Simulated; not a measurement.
What PBE and RPA@PBE cost for Pb4Te4

Pb4Te4 has 8 atoms, and is taken here as neutral and with spin multiplicity 1. A run at the RPA@PBE/def2-SVP level (208 basis functions) finished in 17 s, on 4 threads of an Arm Neoverse V2, building on an earlier run. Every run below took under a minute.

Neighbour distances: Pb–Te 3.06 Å. Single points, run with an electronic-structure code. Settings: no search from other starts; core potential; started from an earlier run. Each one ran with 4 threads of an Arm Neoverse V2.

Method     Basis                      Energy (hartree)  Correlation energy (hartree)  HOMO–LUMO gap (eV)  Wall time  Notes
PBE-D4     def2-SVP (208 functions)   −1844.15774       –                             2.29                5.0 s
r²SCAN-D4  def2-TZVP (400 functions)  −1844.86590       –                             2.60                29 s       also forces
PBE0-D4    def2-SVP (208 functions)   −1844.09426       –                             3.64                11 s
MP2        def2-SVP (208 functions)   −1836.57755       −0.86776                      –                   12 s       32 frozen orbitals
RPA@PBE    def2-SVP (208 functions)   −1836.93436       −1.33184                      –                   17 s       32 frozen orbitals

No ratio to PBE-D4/def2-SVP is drawn for the higher levels, because of different settings or a start from an earlier run.

The RPA@PBE/def2-SVP run was launched with:
    dft run in.yaml --threads 4 --pin off --events-out ev --progress --plain --max-ram 6963MiB

Times are wall-clock times, each measured once on a shared host, where other jobs can slow it. The program was a development build of December 2026, and later builds may differ in speed. Results belong to these settings; their convergence is not shown here.
